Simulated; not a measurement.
# How long does CCSD(T) take for CH5NSeSi?

CH5NSeSi (SMILES C1N[SiH2][Se]1) has 9 atoms, and is taken here as neutral and with spin multiplicity 1. A run at the CCSD(T)/def2-TZVPP level (222 basis functions) took 2.2 min, on 4 threads of an Arm Neoverse V1. Every run below took under five minutes.

Neighbour distances include: Si–Se 2.28 Å, C–Se 2.00 Å, Si–N 1.71 Å, C–N 1.45 Å. Single points, run with an electronic-structure code. Each run used 4 threads of an Arm Neoverse V1.

| Method | Basis | Energy (hartree) | Correlation energy (hartree) | HOMO–LUMO gap (eV) | Dipole (D) | Wall time | Notes |
| --- | --- | --- | --- | --- | --- | --- | --- |
| PBE-D4 | def2-TZVPP (222 functions) | −2786.35615 | – | 4.04 | 2.13 | 2.6 s | also forces |
| r²SCAN-D4 | def2-TZVPP (222 functions) | −2786.88925 | – | 4.56 | 2.25 | 5.5 s | also forces |
| B3LYP-D4 | def2-TZVPP (222 functions) | −2787.05163 | – | 5.59 | 2.14 | 4.9 s | also forces |
| PBE0-D4 | def2-TZVPP (222 functions) | −2786.47131 | – | 6.03 | – | 3.3 s |  |
| ωB97X-V | def2-TZVPP (222 functions) | −2786.68680 | – | 10.34 | – | 8.0 s |  |
| B2PLYP | def2-TZVPP (222 functions) | −2786.40013 | – | – | – | 6.0 s | 16 frozen orbitals |
| MP2 | def2-QZVPP (423 functions) | −2785.24263 | −1.10640 | – | – | 23 s | 16 frozen orbitals |
| CCSD(T) | def2-TZVPP (222 functions) | −2784.90670 | −0.83142 | – | – | 2.2 min | 16 frozen orbitals |

With matching settings and hardware, r²SCAN-D4/def2-TZVPP took about 2.2 times as long as PBE-D4/def2-TZVPP, and B3LYP-D4/def2-TZVPP about 1.9 times. No ratio to PBE-D4/def2-TZVPP is drawn for the other higher levels, since the runs differ in settings.

The CCSD(T)/def2-TZVPP run was launched with `dft run in.yaml --threads 4 --pin off --events-out ev --progress --plain --max-ram 10444MiB`.

Times are wall-clock times, each measured once on a shared host, where other jobs can slow it. The times of the program are those of a development build of December 2026. Unless noted, its times include a search for a lower state from other starts. The results hold for the settings shown, and need not be converged.
